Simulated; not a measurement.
# How long does PBE0 take for C14H6F24?

C14H6F24 has 44 atoms, and is taken here with a charge of +1 and with spin multiplicity 2. A run at the PBE0-D4/def2-SVP level (562 basis functions) took 9.5 s, on one NVIDIA H100 GPU and 2 threads of an AMD EPYC 7R13 (Zen 3). Every run below took under a minute.

Neighbour distances: C–F 1.35 to 1.37 Å, C–C 1.51 to 1.58 Å, C–H 1.10 to 1.11 Å. Single points, run with an electronic-structure code. Settings: def2-SVP (562 functions); unrestricted; no search from other starts; density fitting. Each one ran with one NVIDIA H100 GPU and 2 threads of an AMD EPYC 7R13 (Zen 3).

| Method | Energy (hartree) | Wall time | Notes |
| --- | --- | --- | --- |
| PBE-D4 | −2927.91302 | 8.5 s | started from an earlier run |
| BHLYP-D4 | −2929.43997 | 11 s | started from an earlier run |
| PBE0-D4 | −2927.85422 | 9.5 s |  |

No ratio to PBE-D4 is drawn for BHLYP-D4 or PBE0-D4, because of different settings or a start from an earlier run.

The PBE0-D4 run was launched with `dft run in.yaml --threads 2 --pin off --events-out ev --progress --plain --max-ram 32768MiB --backend cuda --devices 0, --max-vram 18GiB`.

Each time is the wall time of a single run on a host shared with other jobs, which makes it rough. Other jobs may have used the GPU too. The times of the program are those of a development build of December 2026. The results hold for the settings shown, and need not be converged.
